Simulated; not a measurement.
# Timings for C5H9BN2: r²SCAN, CCSD(T) and more

C5H9BN2 (SMILES C=C1C=CB(N)NC1) has 17 atoms, and is taken here as neutral and with spin multiplicity 1. A run at the CCSD(T)/def2-SVP level (157 basis functions) finished in 49 s, on 4 threads of an Arm Neoverse V1. Every run below took under a minute.

Neighbour distances include: C–N 1.45 Å, C–C 1.35 to 1.52 Å, B–N 1.42 Å, B–C 1.56 Å. Single points, computed with an electronic-structure code. Each one ran with 4 threads of an Arm Neoverse V1.

| Method | Basis | Energy (hartree) | Correlation energy (hartree) | HOMO–LUMO gap (eV) | Dipole (D) | Wall time | Notes |
| --- | --- | --- | --- | --- | --- | --- | --- |
| PBE0 | def2-SVPD (232 functions) | −329.75128 | – | 5.14 | 1.40 | 7.5 s | also forces |
| MP2 | def2-TZVPP (374 functions) | −329.66235 | −1.31475 | – | – | 13 s | 8 frozen orbitals |
| CCSD(T) | def2-SVP (157 functions) | −329.16771 | −1.18418 | – | – | 49 s | 8 frozen orbitals |

No ratio to PBE0/def2-SVPD is drawn for MP2/def2-TZVPP or CCSD(T)/def2-SVP, since the runs differ in settings.

Another geometry was used too. Neighbour distances include: C–N 1.44 Å, C–C 1.34 to 1.51 Å, B–N 1.40 to 1.41 Å, B–C 1.56 Å. Single point, computed with an electronic-structure code. Settings: def2-SVP (157 functions); no search from other starts. r²SCAN-D4 took 2.2 s on 4 threads of an Arm Neoverse V1. Result: energy −329.92250 hartree.

The CCSD(T)/def2-SVP run was launched with `dft run input.yaml --threads 4 --pin off --max-ram 7830MiB --events-out events.jsonl --progress --plain --runs-dir runs`.

Times are wall-clock times, each measured once on a host shared with other jobs, which makes it rough. The times of the program are those of a development build of December 2026. Unless noted, its times include a search for a lower state from other starts. Results belong to these settings; their convergence is not shown here.
